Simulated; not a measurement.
# C4H6ClNSi: results and run times by method

C4H6ClNSi (SMILES NC1=C(Cl)[SiH2]C=C1) has 13 atoms, and is taken here as neutral and with spin multiplicity 1. A run at the r²SCAN-D4/def2-SVP level (136 basis functions) took 2.0 s, on 2 threads of an Intel Xeon 6975P-C (Granite Rapids).

Neighbour distances include: C–Cl 1.74 Å, Si–C 1.88 to 1.89 Å, C–N 1.37 Å, C–C 1.34 to 1.46 Å. Single points, run with an electronic-structure code. Each one ran with 2 threads of an Intel Xeon 6975P-C (Granite Rapids).
- r²SCAN-D4 (def2-SVP, 136 functions; no search from other starts): 2.0 s; energy −959.88403 hartree, HOMO–LUMO gap 2.79 eV
- HF (STO-3G, 49 functions): 0.30 s; energy −946.98834 hartree

No cost ratio is given, since the runs differ in settings.

The r²SCAN-D4/def2-SVP run was launched with `dft run input.yaml --threads 2 --pin off --max-ram 5220MiB --events-out events.jsonl --progress --plain --runs-dir runs`.

Times are wall-clock times, each measured once on a host shared with other jobs, which makes it rough. The times of the program are those of a development build of December 2026. Unless noted, its times include a search for a lower state from other starts. The results hold for the settings shown, and need not be converged.
